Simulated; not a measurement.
# CuN2H5 at 3 levels of theory: results, times and hardware

CuN2H5 has 8 atoms, and is taken here as neutral and with spin multiplicity 3, which need not be its ground state. A run at the PBE0-D4/def2-TZVP level (137 basis functions) took 3.1 s, on 4 threads of an Arm Neoverse V1.

Neighbour distances: Cu–N 1.81 to 1.93 Å, N–H 1.02 Å. Single points, run with an electronic-structure code. Settings: def2-TZVP (137 functions); unrestricted; no search from other starts. Each one ran with 4 threads of an Arm Neoverse V1.

| Method | Energy (hartree) | Wall time | Notes |
| --- | --- | --- | --- |
| PBE-D4 | −1752.62430 | 2.0 s | started from an earlier run |
| r²SCAN-D4 | −1752.92123 | 4.7 s | started from an earlier run |
| PBE0-D4 | −1752.61532 | 3.1 s |  |

No ratio to PBE-D4 is drawn for r²SCAN-D4 or PBE0-D4, because of different settings or a start from an earlier run.

The PBE0-D4 run was launched with `dft run in.yaml --threads 4 --pin off --events-out ev --progress --plain --max-ram 3916MiB`.

Times are wall-clock times, each measured once on a host shared with other jobs, which makes it rough. The times of the program are those of a development build of December 2026. The results hold for the settings shown, and need not be converged.
